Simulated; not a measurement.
# What PBE and r²SCAN cost for Na2FeO3

The system is a crystal of composition Na2FeO3. A run at the r²SCAN level (6 atoms, 8×8×6 k mesh) finished in 4.5 min, on 1 thread of an Arm Neoverse N1. Every run below took under ten minutes.

Cell: 6 atoms, space group P4mm, edges of 3.710, 3.710 and 6.192 Å, angles of 90°, 14.21 Å³ per atom. Single points with forces, stress and populations, run with an electronic-structure code. Settings: an 8×8×6 k mesh; spin-polarised. Hardware for each run: 1 thread of an Arm Neoverse N1.

| Method | Basis | Gap (eV) | Pressure (GPa) | Net moment (μB) | Wall time | Notes |
| --- | --- | --- | --- | --- | --- | --- |
| PBE | PAW, 420 eV | none | 0.0 | 3.73 | 5.4 min | started from an earlier run; also bands on a path, DOS, Bader charges and fields on a grid |
| r²SCAN | PAW, 500 eV | none | −2.2 | 4.00 | 4.5 min |  |

No cost ratio is given, since the runs differ in settings.

The r²SCAN run was launched with `dft run input.yaml --threads 1 --pin off --max-ram 2560MiB --backend cpu --events-out ev --progress --plain --runs-dir out`.

Each time is the wall time of a single run on a shared host, where other jobs can slow it. The times of the program are those of a development build of December 2026. With spin, its times can include a search for a lower state. Some runs may not have reached the lowest state. Results belong to these settings; their convergence is not shown here.
